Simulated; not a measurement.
# The cost of calculations on CHAlO

CHAlO has 4 atoms, and is taken here with a charge of +1 and with spin multiplicity 4, which need not be its ground state. A run at the CCSD(T)/def2-QZVPP level (214 basis functions) finished in 25 s, on 4 threads of an Arm Neoverse V2. Every run below took under a minute.

Neighbour distances: Al–O 1.65 Å, Al–C 1.94 Å, O–H 0.95 Å. Single points, computed with an electronic-structure code.

| Method | Basis | Energy (hartree) | Correlation energy (hartree) | Wall time | Hardware | Notes |
| --- | --- | --- | --- | --- | --- | --- |
| LDA | cc-pVDZ (51 functions) | −353.92089 | – | 0.51 s | 1 thread, Arm Neoverse V2 | unrestricted |
| PBE | cc-pVDZ (51 functions) | −355.62602 | – | 1.1 s | 1 thread, Arm Neoverse V2 | unrestricted |
| r²SCAN | cc-pVDZ (51 functions) | −355.82203 | – | 2.6 s | 1 thread, Arm Neoverse V2 | unrestricted; also forces |
| HF | cc-pVDZ (51 functions) | −354.87260 | – | 0.39 s | 1 thread, Arm Neoverse V2 | unrestricted |
| B3LYP | cc-pVDZ (51 functions) | −355.91265 | – | 1.3 s | 1 thread, Arm Neoverse V2 | unrestricted |
| r²SCANh | cc-pVDZ (51 functions) | −355.81434 | – | 2.5 s | 1 thread, Arm Neoverse V2 | unrestricted |
| ωB97M-V | cc-pVDZ (51 functions) | −355.85046 | – | 7.0 s | 1 thread, Arm Neoverse V2 | unrestricted; also forces |
| B2PLYP | cc-pVDZ (51 functions) | −355.68131 | – | 1.9 s | 1 thread, Arm Neoverse V2 | 7 frozen orbitals; unrestricted |
| RPA@PBE | cc-pVDZ (51 functions) | −355.31667 | −0.47141 | 1.4 s | 1 thread, Arm Neoverse V2 | 7 frozen orbitals; unrestricted |
| FIC-NEVPT4(SD)(5,5) | 6-31G (33 functions) | −354.99541 | – | 1.1 s | 1 thread, Arm Neoverse V2 | frozen core; restricted open-shell; no search from other starts |
| CCSD(T) | cc-pVDZ (51 functions) | −355.18221 | −0.30960 | 3.9 s | 1 thread, Arm Neoverse V2 | 7 frozen orbitals; unrestricted; no search from other starts; also forces |
| CCSD(T) | def2-TZVPP (118 functions) | −355.31621 | −0.38686 | 2.7 s | 1 × NVIDIA H100 + 2 threads, AMD EPYC 7R13 (Zen 3) | 7 frozen orbitals; unrestricted |
| CCSD(T) | def2-QZVPP (214 functions) | −355.35482 | −0.41393 | 25 s | 4 threads, Arm Neoverse V2 | 7 frozen orbitals; unrestricted |
| CCSDT(Q) | cc-pVDZ (51 functions) | −355.18408 | −0.31147 | 44 s | 1 thread, Arm Neoverse V2 | 7 frozen orbitals; unrestricted |

No ratio to PBE/cc-pVDZ is drawn for the higher levels, because of different hardware or settings or searches for a lower state.

The CCSD(T)/def2-QZVPP run was launched with `dft run in.yaml --threads 4 --pin off --events-out ev --progress --plain --max-ram 9574MiB`.

Each time is the wall time of a single run on a shared host, where other jobs can slow it. Other jobs may have used the GPU too. The program was a development build of December 2026, and later builds may differ in speed. Unless noted, its times include a search for a lower state from other starts. Results belong to these settings; their convergence is not shown here.
